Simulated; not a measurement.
# The cost of calculations on CH4BFOS

CH4BFOS (SMILES FBOCS) has 9 atoms, and is taken here as neutral and with spin multiplicity 1. A run at the CCSD(T)/def2-TZVPP level (222 basis functions) took 2.1 min, on 2 threads of an Intel Xeon Platinum 8259CL (Cascade Lake).

Neighbour distances include: C–S 1.80 Å, B–F 1.32 Å, C–O 1.41 Å, B–O 1.35 Å. Single points, run with an electronic-structure code. Each run used 2 threads of an Intel Xeon Platinum 8259CL (Cascade Lake).

| Method | Basis | Energy (hartree) | Correlation energy (hartree) | HOMO–LUMO gap (eV) | Dipole (D) | Wall time | Notes |
| --- | --- | --- | --- | --- | --- | --- | --- |
| LDA | def2-TZVPP (222 functions) | −635.63367 | – | 5.05 | – | 2.7 s |  |
| revPBE-D4 | def2-TZVPP (222 functions) | −638.69503 | – | 5.24 | – | 3.8 s |  |
| B97M-V | def2-TZVPP (222 functions) | −638.68080 | – | 5.83 | – | 18 s |  |
| r²SCAN-D4 | def2-TZVPP (222 functions) | −638.68538 | – | 5.80 | 1.84 | 9.0 s | also forces |
| HSE06-D4 | def2-TZVPP (222 functions) | −638.41740 | – | 6.67 | – | 5.5 s |  |
| PBE0-D4 | def2-TZVPP (222 functions) | −638.43653 | – | 7.46 | – | 6.0 s |  |
| r²SCAN0-D4 | def2-TZVPP (222 functions) | −638.65213 | – | 7.85 | – | 8.0 s |  |
| B2PLYP | def2-TZVPP (222 functions) | −638.54311 | – | – | – | 8.5 s | 9 frozen orbitals |
| MP2 | def2-QZVPP (418 functions) | −637.95560 | −1.00296 | – | – | 29 s | 9 frozen orbitals |
| RPA@PBE | def2-TZVPP (222 functions) | −638.35150 | −1.48198 | – | – | 11 s | 9 frozen orbitals |
| CCSD(T) | def2-TZVPP (222 functions) | −637.92801 | −0.99791 | – | – | 2.1 min | 9 frozen orbitals |

At the same numerical settings on the same kind of machine, B2PLYP/def2-TZVPP took about 3.1 times as long as LDA/def2-TZVPP, RPA@PBE/def2-TZVPP about 4.1 times and CCSD(T)/def2-TZVPP about 46 times. No ratio to LDA/def2-TZVPP is drawn for r²SCAN-D4/def2-TZVPP or MP2/def2-QZVPP, since the runs differ in settings.

The CCSD(T)/def2-TZVPP run was launched with `dft run in.yaml --threads 2 --pin off --events-out ev --progress --plain --max-ram 4352MiB`.

Times are wall-clock times, each measured once on a host shared with other jobs, which makes it rough. The program was a development build of December 2026, and later builds may differ in speed. Unless noted, its times include a search for a lower state from other starts. Results belong to these settings; their convergence is not shown here.
